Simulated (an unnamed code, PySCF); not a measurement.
# How long does CCSD(T) take for C3H10BNO?

C3H10BNO (SMILES COBN(C)C) has 16 atoms, and is taken here as neutral and with spin multiplicity 1. A run at the CCSD(T)/def2-SVP level (134 basis functions) needed 19 s in the unnamed code, on 4 threads of an Arm Neoverse V1.

Neighbour distances include: C–O 1.39 Å, B–O 1.36 Å, C–N 1.44 Å, B–N 1.41 Å. NMR calculations, run with PySCF 2.14.0 (with in-house routines). Settings: density fitting. Each run used 1 thread of an Intel Xeon Platinum 8488C (Sapphire Rapids).

| Method | Basis | Mean C shielding (ppm) | Mean H shielding (ppm) | HOMO–LUMO gap (eV) |
| --- | --- | --- | --- | --- |
| BP86 | pcSseg-1 (152 functions) | 133.3 | 27.97 | 5.88 |
| PBE0 | pcseg-1 (134 functions) | 148.7 | 28.16 | 8.06 |

Another geometry was used too. Neighbour distances include: C–O 1.41 Å, C–N 1.45 Å, B–O 1.37 Å, B–N 1.41 Å. Single points, computed with the unnamed code. Each run used 4 threads of an Arm Neoverse V1.

| Method | Basis | Energy (hartree) | Correlation energy (hartree) | Wall time | Notes |
| --- | --- | --- | --- | --- | --- |
| MP2 | def2-TZVPP (326 functions) | −274.67440 | −1.07544 | 6.3 s | 6 frozen orbitals |
| CCSD(T) | def2-SVP (134 functions) | −274.25339 | −0.96248 | 19 s | 6 frozen orbitals |

No ratio is drawn from the two times, since the runs differ in settings.

Another geometry was used too. Neighbour distances include: C–O 1.40 Å, C–N 1.45 Å, B–O 1.35 Å, B–N 1.41 Å. Single point, run with the unnamed code. Settings: def2-SVP (134 functions); no search from other starts. r²SCAN-D4 took 1.6 s on 4 threads of an Arm Neoverse V1. Result: energy −274.85088 hartree.

The CCSD(T)/def2-SVP run was launched with `dft run input.yaml --threads 4 --pin off --max-ram 7830MiB --events-out events.jsonl --progress --plain --runs-dir runs`.

Each time is the wall time of a single run on a host shared with other jobs, which makes it rough. The times of the unnamed code are those of a development build of December 2026. Unless noted, its times include a search for a lower state from other starts. Results belong to these settings; their convergence is not shown here.
